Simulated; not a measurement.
# Timings for C14H24O6: PBE, RPA@PBE and more

C14H24O6 (SMILES CCC(CC(CC(C)OC(C)=O)OC(C)=O)OC(C)=O) has 44 atoms, and is taken here as neutral and with spin multiplicity 1. A run at the RPA@PBE/def2-SVP level (400 basis functions) needed 8.0 s, on one NVIDIA H100 GPU and 2 threads of an AMD EPYC 7R13 (Zen 3), building on an earlier run.

Neighbour distances: C–O 1.22 to 1.46 Å, C–C 1.51 to 1.54 Å, C–H 1.10 to 1.11 Å. Single points, run with an electronic-structure code. Settings: no search from other starts. Each run used one NVIDIA H100 GPU and 2 threads of an AMD EPYC 7R13 (Zen 3).

| Method | Basis | Energy (hartree) | Correlation energy (hartree) | HOMO–LUMO gap (eV) | Wall time | Notes |
| --- | --- | --- | --- | --- | --- | --- |
| PBE-D4 | def2-SVP (400 functions) | −997.46924 | – | 5.09 | 5.0 s | started from an earlier run |
| r²SCAN-D4 | def2-TZVP (764 functions) | −999.21212 | – | 5.71 | 5.5 s | density fitting; started from an earlier run |
| HF | 6-31G (228 functions) | −992.89892 | – | 15.94 | 3.0 s |  |
| B3LYP-D4 | 6-31G (228 functions) | −999.10478 | – | 7.25 | 4.9 s |  |
| PBE0-D4 | def2-SVP (400 functions) | −997.53443 | – | 7.92 | 4.2 s | started from an earlier run |
| ωB97M-V | def2-TZVP (764 functions) | −999.35666 | – | 12.54 | 9.5 s | density fitting; started from an earlier run |
| PBE-QIDH | def2-TZVP (764 functions) | −998.43050 | – | – | 7.0 s | 20 frozen orbitals; density fitting; started from an earlier run |
| MP2 | def2-SVP (400 functions) | −995.65637 | −3.04095 | – | 3.9 s | 20 frozen orbitals; started from an earlier run |
| RPA@PBE | def2-SVP (400 functions) | −997.23286 | −4.80341 | – | 8.0 s | 20 frozen orbitals; started from an earlier run |

No ratio to PBE-D4/def2-SVP is drawn for the higher levels, because of different settings or a start from an earlier run.

The RPA@PBE/def2-SVP run was launched with `dft run in.yaml --threads 2 --pin off --events-out ev --progress --plain --max-ram 32768MiB --backend cuda --devices 0, --max-vram 18GiB`.

Times are wall-clock times, each measured once on a host shared with other jobs, which makes it rough. Other jobs may have used the GPU too. The program was a development build of December 2026, and later builds may differ in speed. Results belong to these settings; their convergence is not shown here.
